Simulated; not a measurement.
# CHBGaP at 2 levels of theory: results, times and hardware

CHBGaP (SMILES [BH]1[C]2=[P][Ga]12) has 5 atoms, and is taken here as neutral and with spin multiplicity 1. A run at the CCSD(T)/def2-TZVP level (153 basis functions) took 92 s, on 1 thread of an Intel Xeon at 2.5 GHz (Skylake/Cascade Lake).

Neighbour distances include: Ga–P 2.65 Å, Ga–C 2.39 Å, Ga–B 2.44 Å, C–P 1.63 Å. Single points, run with an electronic-structure code. Hardware for each run: 1 thread of an Intel Xeon at 2.5 GHz (Skylake/Cascade Lake).

| Method | Basis | Energy (hartree) | Correlation energy (hartree) | HOMO–LUMO gap (eV) | Dipole (D) | Wall time | Notes |
| --- | --- | --- | --- | --- | --- | --- | --- |
| PBE0 | def2-TZVPD (180 functions) | −2329.26035 | – | 2.58 | 0.60 | 17 s | also forces |
| CCSD(T) | def2-TZVP (153 functions) | −2327.71931 | −0.64446 | – | – | 92 s | 16 frozen orbitals |

No ratio is drawn from the two times, since the runs differ in settings.

The CCSD(T)/def2-TZVP run was launched with `dft run input.yaml --threads 1 --pin off --max-ram 2610MiB --events-out events.jsonl --progress --plain --runs-dir runs`.

Times are wall-clock times, each measured once on a shared host, where other jobs can slow it. The times of the program are those of a development build of December 2026. Unless noted, its times include a search for a lower state from other starts. Results belong to these settings; their convergence is not shown here.
